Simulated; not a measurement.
# What PBE and HSE06 cost for HfTl2PbSe4

The system is a crystal of composition HfTl2PbSe4. A run at the HSE06 level (16 atoms, 2×2×2 k mesh) took 2.5 min, on one NVIDIA H100 GPU and 2 threads of an AMD EPYC 7R13 (Zen 3). Every run below took under five minutes.

Cell: 16 atoms, space group C2/c, edges of 9.025, 9.025 and 6.996 Å, angles of 106.8°, 106.8° and 56.2°, 27.95 Å³ per atom. Single points with forces, stress and bands on a path, run with an electronic-structure code. Settings: no spin polarisation. Hardware for each run: one NVIDIA H100 GPU and 2 threads of an AMD EPYC 7R13 (Zen 3).

| Method | Basis | k mesh | Gap (eV) | Pressure (GPa) | Largest force (eV/Å) | Wall time | Notes |
| --- | --- | --- | --- | --- | --- | --- | --- |
| PBE | PAW, 420 eV | 4×4×4 | 0.54 | 2.0 | 0.095 | 36 s |  |
| r²SCAN | PAW, 500 eV | 4×4×4 | 0.85 | 1.0 | 0.016 | 20 s | also fields on a grid |
| HSE06 | PAW, 420 eV | 2×2×2 | 1.03 | 1.2 | 0.050 | 2.5 min |  |
| PBE0 | PAW, 420 eV | 2×2×2 | 1.64 | 1.2 | 0.050 | 2.2 min |  |

No ratio to PBE is drawn for r²SCAN, HSE06 or PBE0, since the runs differ in settings.

Starting cell: 16 atoms, space group C2/c, edges of 9.016, 9.016 and 6.994 Å, angles of 106.8°, 106.8° and 56.1°, 27.87 Å³ per atom. Relaxation of cell and atoms, run with an electronic-structure code. Settings: plane waves to 500 eV with PAW; a 4×4×4 k mesh; no spin polarisation. r²SCAN+rVV10 took 1.7 min on one NVIDIA H100 GPU and 2 threads of an AMD EPYC 7R13 (Zen 3). Result: relaxed volume 27.95 Å³/atom, gap 0.80 eV.

Each time is the wall time of a single run on a shared host, where other jobs can slow it. Other jobs may have used the GPU too. The times of the program are those of a development build of December 2026. Gaps are read on the k mesh, which can miss the band edges. Results belong to these settings; their convergence is not shown here.
